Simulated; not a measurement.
# Timings for Si2H6SO2: r²SCAN and PBE0

Si2H6SO2 (SMILES O[SiH](S)O[SiH3]) has 11 atoms, and is taken here as neutral and with spin multiplicity 3, which need not be its ground state. A run at the PBE0/def2-SVPD level (169 basis functions) took 19 s, on 2 threads of an Intel Xeon Platinum 8375C (Ice Lake). Every run below took under a minute.

Neighbour distances include: Si–S 2.14 Å, Si–O 1.64 to 1.66 Å, S–H 1.35 Å, Si–H 1.48 to 1.49 Å. Single point, computed with an electronic-structure code. Settings: def2-SVPD (169 functions); unrestricted. PBE0 took 19 s on 2 threads of an Intel Xeon Platinum 8375C (Ice Lake). Result: energy −1130.22540 hartree.

Another geometry was used too. Neighbour distances include: Si–S 2.15 Å, Si–O 1.61 to 1.63 Å, S–H 1.32 Å, Si–H 1.44 to 1.46 Å. Single point, run with an electronic-structure code. Settings: def2-SVP (112 functions); unrestricted; no search from other starts. r²SCAN-D4 took 4.8 s on 2 threads of an Intel Xeon Platinum 8375C (Ice Lake). Result: energy −1130.58011 hartree.

The PBE0/def2-SVPD run was launched with `dft run input.yaml --threads 2 --pin off --max-ram 4350MiB --events-out events.jsonl --progress --plain --runs-dir runs`.

Each time is the wall time of a single run on a host shared with other jobs, which makes it rough. The program was a development build of December 2026, and later builds may differ in speed. Unless noted, its times include a search for a lower state from other starts. The results hold for the settings shown, and need not be converged.
